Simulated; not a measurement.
# Timings for Al2NH3: PBE, CCSD(T) and more

Al2NH3 has 6 atoms, and is taken here as neutral and with spin multiplicity 1. A run at the CCSD(T)/def2-TZVPP level (157 basis functions) finished in 11 s, on 2 threads of an Intel Xeon Platinum 8259CL (Cascade Lake). Every run below took under a minute.

Neighbour distances: Al–Al 2.37 Å, Al–N 1.80 Å, Al–H 1.59 Å, N–H 1.01 Å. Single points, run with an electronic-structure code. Settings: def2-TZVPP (157 functions). Hardware for each run: 2 threads of an Intel Xeon Platinum 8259CL (Cascade Lake).
- PBE-D4: 2.4 s; energy −541.12080 hartree
- r²SCAN-D4: 4.3 s; energy −541.37405 hartree
- B3LYP-D4: 3.2 s; energy −541.51244 hartree
- PBE0-D4: 3.0 s; energy −541.16580 hartree, HOMO–LUMO gap 4.66 eV
- ωB97M-V: 9.0 s; energy −541.40021 hartree
- CCSD(T) (11 frozen orbitals): 11 s; energy −540.47600 hartree, correlation energy −0.40426 hartree

With matching settings and hardware, r²SCAN-D4 took about 1.8 times as long as PBE-D4, ωB97M-V about 3.7 times and CCSD(T) about 4.4 times.

The CCSD(T) run was launched with `dft run in.yaml --threads 2 --pin off --events-out ev --progress --plain --max-ram 4352MiB`.

Times are wall-clock times, each measured once on a host shared with other jobs, which makes it rough. The program was a development build of December 2026, and later builds may differ in speed. Unless noted, its times include a search for a lower state from other starts. Results belong to these settings; their convergence is not shown here.
